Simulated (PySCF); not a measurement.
# Timings for C3H5FSi: HCTH407 and BHandHLYP

C3H5FSi has 10 atoms, and is taken here as neutral and with spin multiplicity 1. A run at the BHandHLYP/cc-pVDZ level (99 basis functions) finished in 2.5 s in PySCF, on 1 thread of an Arm Neoverse V1.

Neighbour distances include: Si–C 1.87 to 2.27 Å, C–F 1.33 Å, C–C 1.35 to 1.51 Å, Si–H 1.45 Å. Single point, computed with PySCF 2.14.0 (with in-house routines). Settings: cc-pVDZ (99 functions); density fitting. BHandHLYP took 2.5 s on 1 thread of an Arm Neoverse V1. Result: energy −506.50842 hartree, HOMO–LUMO gap 9.99 eV, dipole 1.04 D.

The geometry is the same as above. NMR calculation, run with PySCF 2.14.0 (with in-house routines). Settings: aug-cc-pVDZ (164 functions); density fitting. HCTH407 took 18 s on 1 thread of an Arm Neoverse V1. Result: mean C shielding 101.7 ppm, mean H shielding 28.00 ppm, HOMO–LUMO gap 5.46 eV.

Times are wall-clock times, each measured once on a shared host, where other jobs can slow it. The results hold for the settings shown, and need not be converged.
